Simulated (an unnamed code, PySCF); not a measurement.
# C4H3BrO: results and run times by method

C4H3BrO (SMILES O=C1CC=C1Br) has 9 atoms, and is taken here as neutral and with spin multiplicity 1. A run at the CCSD(T)/def2-SVP level (117 basis functions) finished in 19 s in the unnamed code, on 2 threads of an Intel Xeon Platinum 8259CL (Cascade Lake).

Neighbour distances: C–Br 1.88 Å, C–O 1.20 Å, C–C 1.35 to 1.57 Å, C–H 1.08 to 1.10 Å. Single points, run with PySCF 2.14.0 (with in-house routines). Settings: density fitting. Each one ran with 1 thread of an Intel Xeon at 2.7 GHz.

| Method | Basis | Energy (hartree) | HOMO–LUMO gap (eV) | Dipole (D) | Notes |
| --- | --- | --- | --- | --- | --- |
| OPBE | def2-SV(P) (108 functions) | −2803.72017 | 3.34 | 3.04 |  |
| HF | def2-SVP (117 functions) | −2799.95286 | 12.48 | 5.45 | continuum solvent, N,N-dimethylformamide |
| B3LYP-D3(BJ) | def2-TZVP (221 functions) | −2803.68921 | 5.44 | 4.87 | continuum solvent, acetone |

No ratio to OPBE/def2-SV(P) is drawn for B3LYP-D3(BJ)/def2-TZVP, since the runs differ in settings.

Another geometry was used too. Neighbour distances: C–Br 1.87 Å, C–O 1.19 Å, C–C 1.35 to 1.57 Å, C–H 1.09 to 1.10 Å. Single points, run with the unnamed code. Each run used 2 threads of an Intel Xeon Platinum 8259CL (Cascade Lake).

| Method | Basis | Energy (hartree) | Correlation energy (hartree) | Wall time | Notes |
| --- | --- | --- | --- | --- | --- |
| MP2 | def2-TZVPP (245 functions) | −2801.65013 | −1.12748 | 11 s | 14 frozen orbitals |
| CCSD(T) | def2-SVP (117 functions) | −2800.93018 | −0.98793 | 19 s | 14 frozen orbitals |

No ratio is drawn from the two times, since the runs differ in settings.

The CCSD(T)/def2-SVP run was launched with `dft run input.yaml --threads 2 --pin off --max-ram 4350MiB --events-out events.jsonl --progress --plain --runs-dir runs`.

Times are wall-clock times, each measured once on a host shared with other jobs, which makes it rough. The unnamed code was a development build of December 2026, and later builds may differ in speed. Unless noted, its times include a search for a lower state from other starts. Results belong to these settings; their convergence is not shown here.
